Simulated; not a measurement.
# What PBE and HSE06 cost for CuSi31

The system is a supercell of composition CuSi31 with a charge of +1 per cell. A run at the HSE06 level (32 atoms, 1×1×1 shifted k mesh) needed 24 s, on 8 threads of an Arm Neoverse V2, building on an earlier run. Every run below took under a minute.

Cell: 32 atoms, edges of 9.474 Å, angles of 109.5°, 20.46 Å³ per atom. Single points with forces, computed with an electronic-structure code. Settings: a 1×1×1 shifted k mesh; no spin polarisation. Each one ran with 8 threads of an Arm Neoverse V2.

| Method | Basis | Gap (eV) | Largest force (eV/Å) | Wall time | Notes |
| --- | --- | --- | --- | --- | --- |
| PBE | PAW (an earlier set), 550 eV | 0.32 | 0.017 | 4.0 s |  |
| r²SCAN | PAW (an earlier set), 500 eV | 0.39 | 0.027 | 5.6 s |  |
| HSE06 | PAW (an earlier set), 420 eV | – | 0.199 | 24 s | started from an earlier run; also populations and analysis of states |

No ratio to PBE is drawn for r²SCAN or HSE06, since the runs differ in settings. At one k point in this cell, the results of HSE06 may be off.

The HSE06 run was launched with `dft run input.yaml --threads 8 --pin off --max-ram 19783MiB --backend cpu --events-out ev --progress --plain --runs-dir out`.

Each time is the wall time of a single run on a host shared with other jobs, which makes it rough. The program was a development build of December 2026, and later builds may differ in speed. Gaps lie between the cell's highest filled and lowest empty level on the k mesh. The 1×1×1 mesh is coarse, and a denser one would cost more. Results belong to these settings; their convergence is not shown here.
